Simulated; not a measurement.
What PBE and CCSD(T) cost for C2H4FN

C2H4FN has 8 atoms, and is taken here with a charge of +1 and with spin multiplicity 2. A run at the CCSD(T)/def2-TZVPP level (180 basis functions) needed 13 min, on 2 threads of an Arm Neoverse V1.

Neighbour distances: C–F 1.35 Å, C–N 1.24 to 1.44 Å, C–H 1.09 Å. Single points, run with an electronic-structure code. Settings: unrestricted. Each one ran with 2 threads of an Arm Neoverse V1.

Method     Basis                       Energy (hartree)  Correlation energy (hartree)  Wall time  Notes
PBE-D4     def2-TZVPP (180 functions)  −232.64947        –                             6.5 s
r²SCAN-D4  def2-TZVPP (180 functions)  −232.78805        –                             13 s
B3LYP-D4   def2-TZVPP (180 functions)  −232.91145        –                             7.5 s
PBE0-D4    def2-TZVPP (180 functions)  −232.65096        –                             8.0 s
ωB97M-V    def2-TZVPP (180 functions)  −232.81556        –                             36 s
B2PLYP     def2-TZVPP (180 functions)  −232.73218        –                             12 s       4 frozen orbitals
MP2        def2-QZVPP (348 functions)  −232.46931        −0.77826                      40 s       4 frozen orbitals
CCSD(T)    def2-TZVPP (180 functions)  −232.46862        −0.78788                      13 min     4 frozen orbitals

No ratio to PBE-D4/def2-TZVPP is drawn for the higher levels, because of different settings or searches for a lower state.

The CCSD(T)/def2-TZVPP run was launched with:
    dft run in.yaml --threads 2 --pin off --events-out ev --progress --plain --max-ram 4352MiB

Each time is the wall time of a single run on a host shared with other jobs, which makes it rough. The times of the program are those of a development build of December 2026. Unless noted, its times include a search for a lower state from other starts. Results belong to these settings; their convergence is not shown here.
